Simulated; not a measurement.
# What PBE and CCSD(T) cost for BSiN

BSiN has 3 atoms, and is taken here as neutral and with spin multiplicity 3, which need not be its ground state. A run at the CCSD(T)/def2-QZVPP level (184 basis functions) finished in 35 s, on 4 threads of an Arm Neoverse V1. Every run below took under a minute.

Neighbour distances: Si–N 1.66 Å, B–Si 2.08 Å, B–N 1.31 Å. Single points, run with an electronic-structure code. Settings: unrestricted.

| Method | Basis | Energy (hartree) | Correlation energy (hartree) | Wall time | Hardware | Notes |
| --- | --- | --- | --- | --- | --- | --- |
| LDA | cc-pVDZ (46 functions) | −367.08286 | – | 0.91 s | 1 thread, Arm Neoverse V2 |  |
| PBE | cc-pVDZ (46 functions) | −368.71545 | – | 2.0 s | 1 thread, Arm Neoverse V2 |  |
| r²SCAN | cc-pVDZ (46 functions) | −368.89372 | – | 5.5 s | 1 thread, Arm Neoverse V2 |  |
| HF | cc-pVDZ (46 functions) | −367.95731 | – | 0.84 s | 1 thread, Arm Neoverse V2 |  |
| B3LYP | cc-pVDZ (46 functions) | −368.97950 | – | 1.2 s | 1 thread, Arm Neoverse V2 |  |
| PBE0 | cc-pVDZ (46 functions) | −368.74223 | – | 1.4 s | 1 thread, Arm Neoverse V2 |  |
| ωB97M-V | cc-pVDZ (46 functions) | −368.92075 | – | 6.0 s | 1 thread, Arm Neoverse V2 |  |
| B2PLYP | cc-pVDZ (46 functions) | −368.75901 | – | 2.0 s | 1 thread, Arm Neoverse V2 | 7 frozen orbitals |
| RPA@PBE | cc-pVDZ (46 functions) | −368.40315 | −0.47143 | 3.0 s | 1 thread, Arm Neoverse V2 | 7 frozen orbitals |
| CCSD(T) | cc-pVDZ (46 functions) | −368.27434 | −0.31702 | 3.7 s | 1 thread, Arm Neoverse V2 | 7 frozen orbitals |
| CCSD(T) | def2-TZVPP (104 functions) | −368.37543 | −0.38120 | 3.8 s | 1 × NVIDIA H100 + 2 threads, AMD EPYC 7R13 (Zen 3) | 7 frozen orbitals |
| CCSD(T) | def2-QZVPP (184 functions) | −368.40971 | −0.40312 | 35 s | 4 threads, Arm Neoverse V1 | 7 frozen orbitals |
| CCSDT | 6-31G (31 functions) | −368.06606 | −0.21755 | 5.5 s | 1 thread, Arm Neoverse V2 | 7 frozen orbitals |
| CCSDT(Q) | cc-pVDZ (46 functions) | −368.27711 | −0.31979 | 31 s | 1 thread, Arm Neoverse V2 | 7 frozen orbitals |

No ratio to PBE/cc-pVDZ is drawn for the higher levels, because of different hardware or settings or searches for a lower state. CCSDT(Q)/cc-pVDZ lies 2.77 millihartree below CCSD(T)/cc-pVDZ.

The CCSD(T)/def2-QZVPP run was launched with `dft run in.yaml --threads 4 --pin off --events-out ev --progress --plain --max-ram 9574MiB`.

Times are wall-clock times, each measured once on a shared host, where other jobs can slow it. Other jobs may have used the GPU too. The program was a development build of December 2026, and later builds may differ in speed. Unless noted, its times include a search for a lower state from other starts. Results belong to these settings; their convergence is not shown here.
